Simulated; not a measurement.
# What HF and r²SCAN cost for CH5BClLiSi

CH5BClLiSi has 10 atoms, and is taken here as neutral and with spin multiplicity 1. A run at the r²SCAN-D4/def2-SVP level (98 basis functions) needed 1.7 s, on 2 threads of an Arm Neoverse V2. Every run below took under ten seconds.

Neighbour distances include: Si–Cl 2.59 Å, Li–Cl 2.14 Å, B–Si 1.93 Å, Li–Si 2.51 Å. Single points, run with an electronic-structure code. Hardware for each run: 2 threads of an Arm Neoverse V2.

| Method | Basis | Energy (hartree) | Wall time | Notes |
| --- | --- | --- | --- | --- |
| r²SCAN-D4 | def2-SVP (98 functions) | −822.81691 | 1.7 s | no search from other starts |
| HF | STO-3G (38 functions) | −812.27799 | 0.14 s |  |

No ratio is drawn from the two times, since the runs differ in settings.

The r²SCAN-D4/def2-SVP run was launched with `dft run input.yaml --threads 2 --pin off --max-ram 4350MiB --events-out events.jsonl --progress --plain --runs-dir runs`.

Each time is the wall time of a single run on a host shared with other jobs, which makes it rough. The program was a development build of December 2026, and later builds may differ in speed. Unless noted, its times include a search for a lower state from other starts. Results belong to these settings; their convergence is not shown here.
